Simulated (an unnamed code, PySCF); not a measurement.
# What r²SCAN and CCSD(T) cost for C5H9N

C5H9N (SMILES C#CC(C)(C)N) has 15 atoms, and is taken here as neutral and with spin multiplicity 1. A run at the CCSD(T)/def2-SVP level (129 basis functions) took 14 s in the unnamed code, on 2 threads of an Intel Xeon Gold 6455B (Sapphire Rapids).

Neighbour distances: C–N 1.47 Å, C–C 1.22 to 1.54 Å, N–H 1.02 Å, C–H 1.07 to 1.10 Å. Single points, run with the unnamed code. Each one ran with 2 threads of an Intel Xeon Gold 6455B (Sapphire Rapids).
- MP2 (def2-TZVPP, 312 functions; 6 frozen orbitals): 6.9 s; energy −250.10100 hartree, correlation energy −1.04581 hartree
- CCSD(T) (def2-SVP, 129 functions; 6 frozen orbitals): 14 s; energy −249.72517 hartree, correlation energy −0.94822 hartree

No cost ratio is given, since the runs differ in settings.

Another geometry was used too. Neighbour distances: C–N 1.46 Å, C–C 1.20 to 1.53 Å, N–H 1.01 Å, C–H 1.05 to 1.09 Å. NMR calculation with field gradients and fields on a grid, run with PySCF 2.14.0 (with in-house routines). Settings: pcSseg-1 (147 functions); density fitting; PBE0. Result: mean C shielding 130.2 ppm, mean H shielding 30.34 ppm, HOMO–LUMO gap 8.26 eV.

Neighbour distances: C–N 1.46 Å, C–C 1.20 to 1.53 Å, N–H 1.01 Å, C–H 1.05 to 1.09 Å. Single point, run with the unnamed code. Settings: def2-SVP (129 functions); no search from other starts. r²SCAN-D4 took 1.4 s on 2 threads of an Intel Xeon Gold 6455B (Sapphire Rapids). Result: energy −250.28698 hartree, HOMO–LUMO gap 6.36 eV.

The CCSD(T)/def2-SVP run was launched with `dft run input.yaml --threads 2 --pin off --max-ram 5220MiB --events-out events.jsonl --progress --plain --runs-dir runs`.

Each time is the wall time of a single run on a host shared with other jobs, which makes it rough. The unnamed code was a development build of December 2026, and later builds may differ in speed. Unless noted, its times include a search for a lower state from other starts. Results belong to these settings; their convergence is not shown here.
